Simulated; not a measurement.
# CuZn35O35 at 2 levels of theory: results, times and hardware

The system is a supercell of composition CuZn35O35. A run at the r²SCAN level (71 atoms, 2×2×2 shifted k mesh) needed 4.7 min, on 8 threads of an Intel Xeon Platinum 8259CL (Cascade Lake). Every run below took under five minutes.

Cell: 71 atoms, edges of 9.840, 9.840 and 10.588 Å, angles of 90°, 90° and 120°, 12.50 Å³ per atom. Single points with forces, run with an electronic-structure code. Settings: spin-polarised; total moment held. Hardware for each run: 8 threads of an Intel Xeon Platinum 8259CL (Cascade Lake).

| Method | Basis | k mesh | Gap (eV) | Largest force (eV/Å) | Net moment (μB) | Wall time | Notes |
| --- | --- | --- | --- | --- | --- | --- | --- |
| PBE | PAW (an earlier set), 420 eV | 1×1×1 | 0.20 | 0.007 | 1.00 | 7.2 s | started from an earlier run |
| r²SCAN | PAW (an earlier set), 500 eV | 2×2×2 shifted | none | 0.814 | 1.00 | 4.7 min |  |

No ratio is drawn from the two times, since the runs differ in settings.

The r²SCAN run was launched with `dft run input.yaml --threads 8 --pin off --max-ram 19783MiB --backend cpu --events-out ev --progress --plain --runs-dir out`.

Each time is the wall time of a single run on a shared host, where other jobs can slow it. The times of the program are those of a development build of December 2026. With spin, its times can include a search for a lower state. Gaps lie between the cell's highest filled and lowest empty level on the k mesh. The 1×1×1 mesh is coarse, and a denser one would cost more. Results belong to these settings; their convergence is not shown here.
